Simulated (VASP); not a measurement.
# Al2BH3BrCl: results and run times by method

The system is Al2BH3BrCl in a periodic box. A run at the PBE0-D3(BJ) level (8 atoms, 1×1×1 k mesh) needed 15 min in VASP, with 1 MPI rank on an Intel Xeon Platinum 8375C (Ice Lake).

Cell: 8 atoms, edges of 13.000, 14.000 and 15.000 Å, angles of 90°. Single points with forces and stress, computed with VASP 6.6.1. Settings: a 1×1×1 k mesh; no spin polarisation. Each one ran with 1 MPI rank on an Intel Xeon Platinum 8375C (Ice Lake).
- PBE (plane waves to 520 eV with PAW (Al, B, Br, Cl, H)): 5.4 min; gap 2.26 eV, largest force 0.209 eV/Å
- PBE0-D3(BJ) (plane waves to 900 eV with PAW (Al, B_h, Br, Cl_h, H_h); PRECFOCK = Fast): 15 min; gap 4.31 eV, largest force 0.103 eV/Å

No ratio is drawn from the two times, since the runs differ in settings. The time of PBE0-D3(BJ) includes a first step with PBE, which took 9.8 min. A busy host probably lengthened the run of PBE0-D3(BJ).

Each step of the PBE0-D3(BJ) run was launched with `mpirun -np 1 vasp_gam > vasp.out`.

Each time is the wall time of a single run on a shared host, where other jobs can slow it. Gaps lie between the cell's highest filled and lowest empty level on the k mesh. The results hold for the settings shown, and need not be converged.
